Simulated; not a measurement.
How long does r²SCAN take for Si2H3O?

Si2H3O (SMILES [O][SiH2][SiH]) has 6 atoms, and is taken here as neutral and with spin multiplicity 2. A run at the r²SCAN-D4/def2-SVP level (65 basis functions) needed 6.7 s, on 1 thread of an Intel Xeon at 2.5 GHz (Skylake/Cascade Lake). Every run below took under ten seconds.

Neighbour distances: Si–Si 2.42 Å, Si–O 1.52 Å, Si–H 1.47 to 1.49 Å. Single points, run with an electronic-structure code. Settings: unrestricted. Hardware for each run: 1 thread of an Intel Xeon at 2.5 GHz (Skylake/Cascade Lake).

Method     Basis                    Energy (hartree)  Wall time  Notes
r²SCAN-D4  def2-SVP (65 functions)  −655.56995        6.7 s      no search from other starts
HF         STO-3G (26 functions)    −646.65064        2.8 s

No ratio is drawn from the two times, since the runs differ in settings. ⟨S²⟩ of the unrestricted determinant reaches 1.23, against 0.75 for a pure spin state. A busy host probably lengthened the run of HF/STO-3G.

The r²SCAN-D4/def2-SVP run was launched with:
    dft run input.yaml --threads 1 --pin off --max-ram 2610MiB --events-out events.jsonl --progress --plain --runs-dir runs

Times are wall-clock times, each measured once on a host shared with other jobs, which makes it rough. The times of the program are those of a development build of December 2026. Unless noted, its times include a search for a lower state from other starts. Results belong to these settings; their convergence is not shown here.
